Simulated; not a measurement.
# Si3S4: results and run times by method

Si3S4 has 7 atoms, and is taken here with a charge of −1 and with spin multiplicity 2. A run at the RPA@PBE/def2-TZVPD level (313 basis functions) took 9.0 s, on 4 threads of an Intel Xeon 6975P-C (Granite Rapids), building on an earlier run. Every run below took under a minute.

Neighbour distances: Si–S 2.00 to 2.26 Å, Si–Si 2.32 Å. Single points, computed with an electronic-structure code. Settings: def2-TZVPD (313 functions); unrestricted; no search from other starts; started from an earlier run. Each run used 4 threads of an Intel Xeon 6975P-C (Granite Rapids).

| Method | Energy (hartree) | Correlation energy (hartree) | Wall time | Notes |
| --- | --- | --- | --- | --- |
| LDA | −2452.70329 | – | 2.8 s |  |
| PBE-D4 | −2460.50546 | – | 4.8 s | also forces |
| r²SCAN-D4 | −2461.41735 | – | 9.5 s |  |
| HF | −2457.22333 | – | 9.5 s |  |
| B3LYP-D4 | −2461.73000 | – | 9.0 s |  |
| PBE0-D4 | −2460.69309 | – | 11 s |  |
| MP2 | −2458.20946 | −0.98613 | 11 s | 35 frozen orbitals |
| RPA@PBE | −2458.77424 | −1.65952 | 9.0 s | 35 frozen orbitals |

No ratio to PBE-D4 is drawn for the higher levels, since the runs differ in settings.

The RPA@PBE run was launched with `dft run in.yaml --threads 4 --pin off --events-out ev --progress --plain --max-ram 4787MiB`.

Times are wall-clock times, each measured once on a shared host, where other jobs can slow it. The times of the program are those of a development build of December 2026. Results belong to these settings; their convergence is not shown here.
